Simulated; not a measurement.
What PBE and r²SCAN cost for Ge2SF6

Ge2SF6 has 9 atoms, and is taken here as neutral and with spin multiplicity 1. A geometry optimisation at the r²SCAN-D4/def2-SVP level (166 basis functions) needed 2.1 min, on 1 thread of an Arm Neoverse V2. Every run below took under five minutes.

Neighbour distances at the start: Ge–S 2.22 Å, Ge–F 1.73 Å. Geometry optimisations, run with an electronic-structure code. Settings: def2-SVP (166 functions). Hardware for each run: 1 thread of an Arm Neoverse V2.

Method     Energy (hartree)  Dipole (D)  Wall time
PBE-D4     −5149.06881       1.69        29 s
r²SCAN-D4  −5150.13722       1.76        2.1 min

No cost ratio is given, because of possibly different numbers of steps.

The r²SCAN-D4 run was launched with:
    dft run input.yaml --threads 1 --pin off --max-ram 2560MiB --backend cpu --events-out ev --progress --plain --runs-dir out

Each time is the wall time of a single run on a host shared with other jobs, which makes it rough. The times of the program are those of a development build of December 2026. Unless noted, its times include a search for a lower state from other starts. Results belong to these settings; their convergence is not shown here.
